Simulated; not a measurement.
# CH3FKSi: results and run times by method

CH3FKSi has 7 atoms, and is taken here as neutral and with spin multiplicity 2. A run at the CCSD(T)/def2-SVP level (85 basis functions) needed 14 s, on 2 threads of an Arm Neoverse V1.

Neighbour distances include: K–Si 3.22 Å, K–F 2.48 Å, K–C 2.82 Å, Si–F 1.74 Å. Single points, run with an electronic-structure code. Settings: unrestricted. Each one ran with 2 threads of an Arm Neoverse V1.

| Method | Basis | Energy (hartree) | Correlation energy (hartree) | Dipole (D) | Wall time | Notes |
| --- | --- | --- | --- | --- | --- | --- |
| PBE0 | def2-TZVPD (183 functions) | −1028.82099 | – | 8.53 | 11 s | also forces |
| MP2 | def2-TZVPP (179 functions) | −1027.92897 | −0.70251 | – | 6.9 s | 12 frozen orbitals |
| CCSD(T) | def2-SVP (85 functions) | −1027.38660 | −0.51178 | – | 14 s | 12 frozen orbitals |

No ratio to PBE0/def2-TZVPD is drawn for MP2/def2-TZVPP or CCSD(T)/def2-SVP, since the runs differ in settings.

The CCSD(T)/def2-SVP run was launched with `dft run input.yaml --threads 2 --pin off --max-ram 4350MiB --events-out events.jsonl --progress --plain --runs-dir runs`.

Each time is the wall time of a single run on a host shared with other jobs, which makes it rough. The times of the program are those of a development build of December 2026. Unless noted, its times include a search for a lower state from other starts. Results belong to these settings; their convergence is not shown here.
